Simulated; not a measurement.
# CH3GaN: results and run times by method

CH3GaN has 6 atoms, and is taken here as neutral and with spin multiplicity 2. A run at the r²SCAN-D4/def2-SVP level (75 basis functions) took 4.8 s, on 1 thread of an Arm Neoverse V2. Every run below took under ten seconds.

Neighbour distances: Ga–N 2.08 Å, C–N 1.24 Å, C–H 1.10 Å. No bond of normal length joins CH2GaN and H, which come within 1.97 Å. Single points, computed with an electronic-structure code. Settings: unrestricted. Each one ran with 1 thread of an Arm Neoverse V2.
- r²SCAN-D4 (def2-SVP, 75 functions; no search from other starts): 4.8 s; energy −2019.03016 hartree
- HF (STO-3G, 31 functions): 6.0 s; energy −1993.73327 hartree

No cost ratio is given, since the runs differ in settings. ⟨S²⟩ of the unrestricted determinant reaches 2.16, against 0.75 for a pure spin state.

The r²SCAN-D4/def2-SVP run was launched with `dft run input.yaml --threads 1 --pin off --max-ram 2610MiB --events-out events.jsonl --progress --plain --runs-dir runs`.

Times are wall-clock times, each measured once on a host shared with other jobs, which makes it rough. The times of the program are those of a development build of December 2026. Unless noted, its times include a search for a lower state from other starts. The results hold for the settings shown, and need not be converged.
